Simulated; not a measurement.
# Timings for Sr3CaSe4: PBE and r²SCAN

The system is a crystal of composition Sr3CaSe4. A run at the r²SCAN level (8 atoms, 6×6×6 k mesh) finished in 41 s, on 2 threads of an Arm Neoverse V1.

Cell: 8 atoms, space group I4/mmm, edges of 7.584 Å, angles of 131.7°, 131.7° and 70.7°, 29.74 Å³ per atom. Single points with forces, stress and bands on a path, computed with an electronic-structure code. Settings: a 6×6×6 k mesh; no spin polarisation. Each run used 2 threads of an Arm Neoverse V1.
- PBE (plane waves to 420 eV with PAW): 18 s; gap 2.19 eV, pressure 0.5 GPa
- r²SCAN (plane waves to 500 eV with PAW): 41 s; gap 2.64 eV, pressure 0.0 GPa

No ratio is drawn from the two times, since the runs differ in settings.

The r²SCAN run was launched with `dft run input.yaml --threads 2 --pin off --max-ram 3686MiB --backend cpu --events-out ev --progress --plain --runs-dir out`.

Each time is the wall time of a single run on a host shared with other jobs, which makes it rough. The times of the program are those of a development build of December 2026. Gaps are read on the k mesh, which can miss the band edges. The results hold for the settings shown, and need not be converged.
